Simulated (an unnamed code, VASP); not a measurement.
# The cost of calculations on Ca2HfS4

The system is a crystal of composition Ca2HfS4. A relaxation of cell and atoms at the r²SCAN+rVV10 level (7 atoms, 6×6×6 k mesh) took 4.0 min in the unnamed code, on 4 threads of an Arm Neoverse V2.

Starting cell: 7 atoms, space group R-3m, edges of 11.690 Å, angles of 19.5°, 22.20 Å³ per atom. Relaxation of cell and atoms, run with the unnamed code. Settings: plane waves to 500 eV with PAW; a 6×6×6 k mesh; no spin polarisation. r²SCAN+rVV10 took 4.0 min on 4 threads of an Arm Neoverse V2. Result: relaxed volume 24.48 Å³/atom, gap 0.64 eV.

Another cell: 7 atoms, edges of 11.740, 11.740 and 11.078 Å, angles of 19.4°, 19.4° and 19.1°, 20.84 Å³ per atom. Single point with forces, stress and fields on a grid, computed with VASP 6.6.1. Settings: plane waves to 500 eV with PAW (Ca_sv, Hf_pv, S); a 6×6×6 k mesh; no spin polarisation; PBEsol. Result: no gap, pressure −0.1 GPa, largest force 0.103 eV/Å.

The r²SCAN+rVV10 run was launched with `dft run input.yaml --threads 4 --pin off --max-ram 4608MiB --backend cpu --events-out ev --progress --plain --runs-dir out`.

Times are wall-clock times, each measured once on a shared host, where other jobs can slow it. The unnamed code was a development build of December 2026, and later builds may differ in speed. Gaps are read on the k mesh, which can miss the band edges. The results hold for the settings shown, and need not be converged.
